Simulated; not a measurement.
# BSiH2ClF: results and run times by method

BSiH2ClF has 6 atoms, and is taken here with a charge of +1 and with spin multiplicity 1. A run at the CCSD(T)/def2-TZVPP level (174 basis functions) took 66 s, on 2 threads of an Arm Neoverse N1. Every run below took under five minutes.

Neighbour distances include: Si–Cl 2.16 Å, B–Cl 1.94 Å, B–F 1.26 Å, Cl–H 1.44 Å. Single points, run with an electronic-structure code. Settings: def2-TZVPP (174 functions). Hardware for each run: 2 threads of an Arm Neoverse N1.

| Method | Energy (hartree) | Correlation energy (hartree) | HOMO–LUMO gap (eV) | Wall time | Notes |
| --- | --- | --- | --- | --- | --- |
| PBE-D4 | −874.78334 | – | – | 3.6 s |  |
| r²SCAN-D4 | −875.12338 | – | – | 7.5 s |  |
| B3LYP-D4 | −875.28977 | – | – | 6.0 s |  |
| PBE0-D4 | −874.83645 | – | 2.14 | 4.7 s |  |
| ωB97M-V | −875.15696 | – | – | 16 s |  |
| CCSD(T) | −874.08327 | −0.71676 | – | 66 s | 12 frozen orbitals |

At the same numerical settings on the same kind of machine, r²SCAN-D4 took about 2.1 times as long as PBE-D4, ωB97M-V about 4.4 times and CCSD(T) about 18 times.

The CCSD(T) run was launched with `dft run in.yaml --threads 2 --pin off --events-out ev --progress --plain --max-ram 4352MiB`.

Each time is the wall time of a single run on a shared host, where other jobs can slow it. The program was a development build of December 2026, and later builds may differ in speed. Unless noted, its times include a search for a lower state from other starts. The results hold for the settings shown, and need not be converged.
